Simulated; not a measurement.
# How long does CCSD(T) take for Mg3O3?

Mg3O3 has 6 atoms, and is taken here with a charge of +1 and with spin multiplicity 2. A run at the CCSD(T)/def2-SVP level (96 basis functions) needed 34 s, on 4 threads of an Arm Neoverse V2, building on an earlier run. Every run below took under a minute.

Neighbour distances: Mg–Mg 2.55 Å, Mg–O 1.87 to 1.96 Å, O–O 1.59 Å. Single points, run with an electronic-structure code. Settings: unrestricted; no search from other starts; started from an earlier run.

| Method | Basis | Energy (hartree) | Correlation energy (hartree) | Wall time | Hardware | Notes |
| --- | --- | --- | --- | --- | --- | --- |
| LDA | def2-TZVP (189 functions) | −821.43696 | – | 1.4 s | 4 threads, Arm Neoverse V2 |  |
| PBE-D4 | def2-TZVP (189 functions) | −825.26046 | – | 2.8 s | 4 threads, Arm Neoverse V2 |  |
| B97M-V | def2-TZVP (189 functions) | −825.64852 | – | 14 s | 4 threads, Arm Neoverse V2 |  |
| r²SCAN-D4 | def2-TZVP (189 functions) | −825.67886 | – | 5.5 s | 4 threads, AMD EPYC 7B13 (Zen 3) |  |
| PBE0-D4 | def2-TZVP (189 functions) | −825.29520 | – | 4.7 s | 4 threads, Arm Neoverse V2 |  |
| MP2 | def2-TZVP (189 functions) | −824.62551 | −1.24926 | 4.2 s | 4 threads, Arm Neoverse V2 | 6 frozen orbitals |
| RPA@PBE | def2-TZVP (189 functions) | −825.22084 | −1.92161 | 6.5 s | 4 threads, Arm Neoverse V2 | 6 frozen orbitals |
| CCSD(T) | def2-SVP (96 functions) | −823.54744 | −0.66500 | 34 s | 4 threads, Arm Neoverse V2 | 6 frozen orbitals |

No ratio to PBE-D4/def2-TZVP is drawn for the higher levels, because of different hardware or settings or a start from an earlier run. ⟨S²⟩ of the unrestricted determinant reaches 1.03, against 0.75 for a pure spin state.

The CCSD(T)/def2-SVP run was launched with `dft run in.yaml --threads 4 --pin off --events-out ev --progress --plain --max-ram 4787MiB`.

Times are wall-clock times, each measured once on a shared host, where other jobs can slow it. The times of the program are those of a development build of December 2026. Results belong to these settings; their convergence is not shown here.
